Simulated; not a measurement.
# The cost of calculations on C3H5FO3S

C3H5FO3S (SMILES CC1OS(=O)OC1F) has 13 atoms, and is taken here as neutral and with spin multiplicity 1. A run at the CCSD(T)/def2-SVP level (141 basis functions) needed 40 s, on 4 threads of an Arm Neoverse V1. Every run below took under a minute.

Neighbour distances include: S–O 1.46 to 1.73 Å, C–F 1.37 Å, C–O 1.39 to 1.44 Å, C–C 1.51 to 1.54 Å. Single points, run with an electronic-structure code. Hardware for each run: 4 threads of an Arm Neoverse V1.
- MP2 (def2-TZVPP, 329 functions; 12 frozen orbitals): 9.9 s; energy −839.86699 hartree, correlation energy −1.64249 hartree
- CCSD(T) (def2-SVP, 141 functions; 12 frozen orbitals): 40 s; energy −838.88282 hartree, correlation energy −1.37176 hartree

No cost ratio is given, since the runs differ in settings.

Another geometry was used too. Neighbour distances include: S–O 1.42 to 1.72 Å, C–F 1.39 Å, C–O 1.35 to 1.40 Å, C–C 1.52 to 1.55 Å. Single point, run with an electronic-structure code. Settings: def2-SVP (141 functions); no search from other starts. r²SCAN-D4 took 2.3 s on 4 threads of an Arm Neoverse V1. Result: energy −840.27158 hartree.

The CCSD(T)/def2-SVP run was launched with `dft run input.yaml --threads 4 --pin off --max-ram 7830MiB --events-out events.jsonl --progress --plain --runs-dir runs`.

Times are wall-clock times, each measured once on a host shared with other jobs, which makes it rough. The program was a development build of December 2026, and later builds may differ in speed. Unless noted, its times include a search for a lower state from other starts. Results belong to these settings; their convergence is not shown here.
